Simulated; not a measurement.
# The cost of calculations on B2Sb

B2Sb has 3 atoms, and is taken here with a charge of +1 and with spin multiplicity 5, which need not be its ground state. A run at the CCSD(T)/def2-TZVPP level (112 basis functions) needed 5.5 s, on 4 threads of an Arm Neoverse V2, building on an earlier run. Every run below took under ten seconds.

Neighbour distances: B–Sb 2.27 Å, B–B 1.83 Å. Single points, run with an electronic-structure code. Settings: unrestricted; no search from other starts; core potential; started from an earlier run. Hardware for each run: 4 threads of an Arm Neoverse V2.

| Method | Basis | Energy (hartree) | Correlation energy (hartree) | Wall time | Notes |
| --- | --- | --- | --- | --- | --- |
| PBE-D4 | def2-TZVP (112 functions) | −289.34202 | – | 0.80 s |  |
| revPBE-D4 | def2-TZVP (112 functions) | −289.47416 | – | 0.85 s |  |
| r²SCAN-D4 | def2-TZVP (112 functions) | −289.48834 | – | 2.4 s |  |
| HF | def2-TZVP (112 functions) | −288.16750 | – | 0.90 s |  |
| CAM-B3LYP-D4 | def2-TZVP (112 functions) | −289.35733 | – | 1.4 s |  |
| HSE06-D4 | def2-TZVP (112 functions) | −289.35334 | – | 1.2 s |  |
| ωB97M-V | def2-TZVP (112 functions) | −289.35290 | – | 9.5 s |  |
| MP2 | def2-TZVP (112 functions) | −288.59637 | −0.42886 | 0.75 s | 6 frozen orbitals |
| RPA@PBE | def2-TZVP (112 functions) | −288.80656 | −0.66799 | 1.4 s | 6 frozen orbitals |
| CCSD(T) | def2-TZVPP (112 functions) | −288.62472 | −0.45721 | 5.5 s | 6 frozen orbitals |

No ratio to PBE-D4/def2-TZVP is drawn for the higher levels, because of different settings or a start from an earlier run.

The CCSD(T)/def2-TZVPP run was launched with `dft run in.yaml --threads 4 --pin off --events-out ev --progress --plain --max-ram 3916MiB`.

Times are wall-clock times, each measured once on a shared host, where other jobs can slow it. The program was a development build of December 2026, and later builds may differ in speed. Results belong to these settings; their convergence is not shown here.
